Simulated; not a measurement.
# BeGe at 14 levels of theory: results, times and hardware

BeGe has 2 atoms, and is taken here as neutral and with spin multiplicity 5, which need not be its ground state. A run at the full CI/cc-pVDZ level (41 basis functions) took 25 s, on 1 thread of an Intel Xeon Platinum 8581C (Emerald Rapids). Every run below took under a minute.

Neighbour distances: Be–Ge 2.17 Å. Single points, computed with an electronic-structure code. Each run used 1 thread of an Intel Xeon Platinum 8581C (Emerald Rapids).

| Method | Basis | Energy (hartree) | Correlation energy (hartree) | Dipole (D) | Wall time | Notes |
| --- | --- | --- | --- | --- | --- | --- |
| PBE | cc-pVDZ (41 functions) | −2091.22426 | – | – | 0.69 s | unrestricted |
| r²SCAN | cc-pVDZ (41 functions) | −2091.55399 | – | 0.71 | 1.6 s | unrestricted; also forces |
| HF | cc-pVDZ (41 functions) | −2089.88352 | – | – | 0.54 s | unrestricted |
| B3LYP | cc-pVDZ (41 functions) | −2091.61560 | – | – | 0.96 s | unrestricted |
| BHLYP | cc-pVDZ (41 functions) | −2091.54319 | – | – | 1.1 s | unrestricted |
| r²SCAN0 | cc-pVDZ (41 functions) | −2091.53693 | – | – | 1.7 s | unrestricted |
| B2PLYP | cc-pVDZ (41 functions) | −2091.13054 | – | – | 1.1 s | 15 frozen orbitals; unrestricted |
| MP2 | cc-pVDZ (41 functions) | −2107.08293 | −0.08026 | – | 0.60 s | 9 frozen orbitals; unrestricted; scalar-relativistic |
| RPA@PBE | cc-pVDZ (41 functions) | −2090.01560 | −0.15064 | – | 0.75 s | 15 frozen orbitals; unrestricted |
| SC-NEVPT2(6,8) | 6-31G* (50 functions) | −2089.69515 | – | – | 2.0 s | frozen core; restricted open-shell; also forces |
| CCSD(T) | cc-pVDZ (41 functions) | −2089.96574 | −0.08222 | – | 1.6 s | 15 frozen orbitals; unrestricted; also forces |
| CCSDT | cc-pVDZ (41 functions) | −2089.98524 | −0.10172 | – | 12 s | 9 frozen orbitals; unrestricted; no search from other starts |
| CCSDT(Q) | cc-pVDZ (41 functions) | −2089.96678 | −0.08326 | – | 3.0 s | 15 frozen orbitals; unrestricted |
| full CI | cc-pVDZ (41 functions) | −2089.96623 | – | – | 25 s | 15 frozen orbitals; restricted open-shell |

No ratio to PBE/cc-pVDZ is drawn for the higher levels, because of different settings or searches for a lower state. CCSDT(Q)/cc-pVDZ lies 1.04 millihartree below CCSD(T)/cc-pVDZ.

The full CI/cc-pVDZ run was launched with `dft run in.yaml --threads 1 --pin off --events-out ev --progress --plain --max-ram 2393MiB`.

Each time is the wall time of a single run on a shared host, where other jobs can slow it. The program was a development build of December 2026, and later builds may differ in speed. Unless noted, its times include a search for a lower state from other starts. The results hold for the settings shown, and need not be converged.
